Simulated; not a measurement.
# The cost of calculations on LaSn7O15

The system is a supercell of composition LaSn7O15 with a charge of −1 per cell. A run at the HSE06 level (23 atoms, 1×1×1 shifted k mesh) needed 8.7 s, on 8 threads of an Intel Xeon 6975P-C (Granite Rapids), building on an earlier run. Every run below took under ten seconds.

Cell: 23 atoms, edges of 6.827, 6.827 and 6.476 Å, angles of 90°, 13.12 Å³ per atom. Single points with forces, computed with an electronic-structure code. Settings: a 1×1×1 shifted k mesh; no spin polarisation. Each one ran with 8 threads of an Intel Xeon 6975P-C (Granite Rapids).

| Method | Basis | Gap (eV) | Largest force (eV/Å) | Wall time | Notes |
| --- | --- | --- | --- | --- | --- |
| LDA | PAW (an earlier set), 420 eV | 1.60 | 0.365 | 1.6 s |  |
| PBE | PAW (an earlier set), 550 eV | 1.67 | 0.042 | 1.6 s |  |
| r²SCAN | PAW (an earlier set), 500 eV | 1.90 | 0.398 | 1.8 s |  |
| HSE06 | PAW (an earlier set), 420 eV | 2.66 | 0.436 | 8.7 s | started from an earlier run; also populations and analysis of states |

No ratio to PBE is drawn for r²SCAN or HSE06, since the runs differ in settings. The gap is 1.06 eV wider with HSE06 than with LDA. At one k point in this cell, the results of HSE06 may be off.

The HSE06 run was launched with `dft run input.yaml --threads 8 --pin off --max-ram 18841MiB --backend cpu --events-out ev --progress --plain --runs-dir out`.

Times are wall-clock times, each measured once on a host shared with other jobs, which makes it rough. The program was a development build of December 2026, and later builds may differ in speed. Gaps lie between the cell's highest filled and lowest empty level on the k mesh. The 1×1×1 mesh is coarse, and a denser one would cost more. Results belong to these settings; their convergence is not shown here.
